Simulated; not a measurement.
# The cost of calculations on Ge4Te3

Ge4Te3 has 7 atoms, and is taken here as neutral and with spin multiplicity 1. A run at the MP2/def2-SVP level (206 basis functions) took 22 s, on 4 threads of an Intel Xeon at 2.5 GHz, building on an earlier run. Every run below took under a minute.

Neighbour distances: Ge–Te 2.37 to 2.84 Å, Ge–Ge 2.47 to 2.76 Å. Single points, computed with an electronic-structure code. Settings: no search from other starts; core potential; started from an earlier run. Each one ran with 4 threads of an Intel Xeon at 2.5 GHz.
- PBE-D4 (def2-TZVP, 342 functions; also forces): 21 s; energy −9111.07991 hartree, HOMO–LUMO gap 1.93 eV, dipole 1.86 D
- revPBE-D4 (def2-TZVP, 342 functions): 15 s; energy −9111.85008 hartree, HOMO–LUMO gap 1.94 eV
- r²SCAN-D4 (def2-TZVP, 342 functions): 34 s; energy −9112.58906 hartree, HOMO–LUMO gap 2.09 eV
- PBE0-D4 (def2-TZVP, 342 functions): 53 s; energy −9111.31343 hartree, HOMO–LUMO gap 3.19 eV
- MP2 (def2-SVP, 206 functions; 48 frozen orbitals): 22 s; energy −9102.77210 hartree, correlation energy −1.25160 hartree

No ratio to PBE-D4/def2-TZVP is drawn for r²SCAN-D4/def2-TZVP, PBE0-D4/def2-TZVP or MP2/def2-SVP, since the runs differ in settings.

The MP2/def2-SVP run was launched with `dft run in.yaml --threads 4 --pin off --events-out ev --progress --plain --max-ram 4787MiB`.

Times are wall-clock times, each measured once on a host shared with other jobs, which makes it rough. The times of the program are those of a development build of December 2026. The results hold for the settings shown, and need not be converged.
